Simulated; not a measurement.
Al32P31F: results and run times by method

The system is a supercell of composition Al32P31F with a charge of −1 per cell. A run at the HSE06 level (64 atoms, 1×1×1 shifted k mesh) needed 36 s, on one NVIDIA GB300 GPU and 8 threads of an Arm Neoverse V2. Every run below took under a minute.

Cell: 64 atoms, edges of 10.940 Å, angles of 90°, 20.46 Å³ per atom. Single point with forces, populations and analysis of states, run with an electronic-structure code. Settings: plane waves to 420 eV with PAW; a 1×1×1 shifted k mesh; spin-polarised; symmetry off. HSE06 took 36 s on one NVIDIA GB300 GPU and 8 threads of an Arm Neoverse V2. Result: gap 0.29 eV, largest force 0.111 eV/Å, net moment 1.00 μB.

At one k point in this cell, the results of HSE06 may be off.

Starting cell: 64 atoms, edges of 10.940 Å, angles of 90°, 20.46 Å³ per atom. Its atoms' positions may differ from those above. Relaxation of the atoms, computed with an electronic-structure code. Further output: populations. Settings: plane waves to 420 eV with PAW; a 1×1×1 shifted k mesh; spin-polarised; symmetry off. PBEsol took 21 s on one NVIDIA GB300 GPU and 8 threads of an Arm Neoverse V2. Result: gap 0.08 eV, net moment 0.97 μB.

The HSE06 run was launched with:
    dft run in.yaml --threads 8 --pin off --max-ram 118750MiB --runs-dir r --events-out ev --progress --plain --backend cuda --devices 0,

Times are wall-clock times, each measured once on a shared host, where other jobs can slow it. Other jobs may have used the GPU too. The program was a development build of December 2026, and later builds may differ in speed. With spin, its times can include a search for a lower state. Gaps lie between the cell's highest filled and lowest empty level on the k mesh. Results belong to these settings; their convergence is not shown here.
